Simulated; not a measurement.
# H2Te3 at 4 levels of theory: results, times and hardware

H2Te3 has 5 atoms, and is taken here as neutral and with spin multiplicity 3, which need not be its ground state. A run at the PBE0-D4/def2-TZVP level (162 basis functions) took 4.5 s, on 4 threads of an AMD EPYC 9B45 (Zen 5). Every run below took under ten seconds.

Neighbour distances: Te–Te 2.72 Å, Te–H 1.67 Å. Single points, run with an electronic-structure code. Settings: unrestricted; no search from other starts; core potential. Each run used 4 threads of an AMD EPYC 9B45 (Zen 5).
- PBE-D4 (def2-TZVP, 162 functions; started from an earlier run): 1.1 s; energy −805.23000 hartree
- r²SCAN-D4 (def2-TZVP, 162 functions; started from an earlier run): 2.7 s; energy −805.55332 hartree
- PBE0-D4 (def2-TZVP, 162 functions): 4.5 s; energy −805.27114 hartree
- ωB97M-V (def2-mTZVP, 114 functions): 3.4 s; energy −805.10938 hartree

No ratio to PBE-D4/def2-TZVP is drawn for r²SCAN-D4/def2-TZVP, PBE0-D4/def2-TZVP or ωB97M-V/def2-mTZVP, because of different settings or a start from an earlier run.

The PBE0-D4/def2-TZVP run was launched with `dft run in.yaml --threads 4 --pin off --events-out ev --progress --plain --max-ram 3916MiB`.

Times are wall-clock times, each measured once on a host shared with other jobs, which makes it rough. The times of the program are those of a development build of December 2026. The results hold for the settings shown, and need not be converged.
